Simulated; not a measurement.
# The cost of calculations on C2H6BrClSi

C2H6BrClSi (SMILES CC(Br)[SiH2]Cl) has 11 atoms, and is taken here as neutral and with spin multiplicity 1. A run at the r²SCAN-D4/def2-SVP level (126 basis functions) took 4.5 s, on 2 threads of an Intel Xeon at 2.5 GHz (Skylake/Cascade Lake). Every run below took under ten seconds.

Neighbour distances include: C–Br 1.98 Å, Si–Cl 2.00 Å, Si–C 1.92 Å, C–C 1.51 Å. Single points, computed with an electronic-structure code. Hardware for each run: 2 threads of an Intel Xeon at 2.5 GHz (Skylake/Cascade Lake).

| Method | Basis | Energy (hartree) | Wall time | Notes |
| --- | --- | --- | --- | --- |
| r²SCAN-D4 | def2-SVP (126 functions) | −3403.00549 | 4.5 s | no search from other starts |
| HF | STO-3G (52 functions) | −3363.22650 | 0.80 s |  |

No cost ratio is given, since the runs differ in settings.

The r²SCAN-D4/def2-SVP run was launched with `dft run input.yaml --threads 2 --pin off --max-ram 4350MiB --events-out events.jsonl --progress --plain --runs-dir runs`.

Each time is the wall time of a single run on a host shared with other jobs, which makes it rough. The program was a development build of December 2026, and later builds may differ in speed. Unless noted, its times include a search for a lower state from other starts. Results belong to these settings; their convergence is not shown here.
